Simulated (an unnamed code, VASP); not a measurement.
# What HSE06 cost for Cd31O32

The system is a supercell of composition Cd31O32 with a charge of −2 per cell. A run at the HSE06 level (63 atoms, 1×1×1 shifted k mesh) finished in 29 s in the unnamed code, on one NVIDIA GB300 GPU and 8 threads of an Arm Neoverse V2.

Cell: 63 atoms, edges of 9.381 Å, angles of 90°, 13.10 Å³ per atom. Single point with forces, populations and analysis of states, run with the unnamed code. Settings: plane waves to 420 eV with PAW; a 1×1×1 shifted k mesh; no spin polarisation; symmetry off. HSE06 took 29 s on one NVIDIA GB300 GPU and 8 threads of an Arm Neoverse V2. Result: gap 2.32 eV, largest force 0.054 eV/Å.

The cell is the same as above. Single point with forces and stress, run with VASP 6.6.1. Settings: plane waves to 520 eV with PAW (Cd, O); a 1×1×1 shifted k mesh; no spin polarisation; symmetry off; PBEsol with 1 MPI rank on an AMD EPYC 7R43 (Zen 3). Result: largest force 0.073 eV/Å.

The HSE06 run was launched with `dft run in.yaml --threads 8 --pin off --max-ram 118750MiB --runs-dir r --events-out ev --progress --plain --backend cuda --devices 0,`.

Times are wall-clock times, each measured once on a shared host, where other jobs can slow it. Other jobs may have used the GPU too. The times of the unnamed code are those of a development build of December 2026. Gaps lie between the cell's highest filled and lowest empty level on the k mesh. Results belong to these settings; their convergence is not shown here.
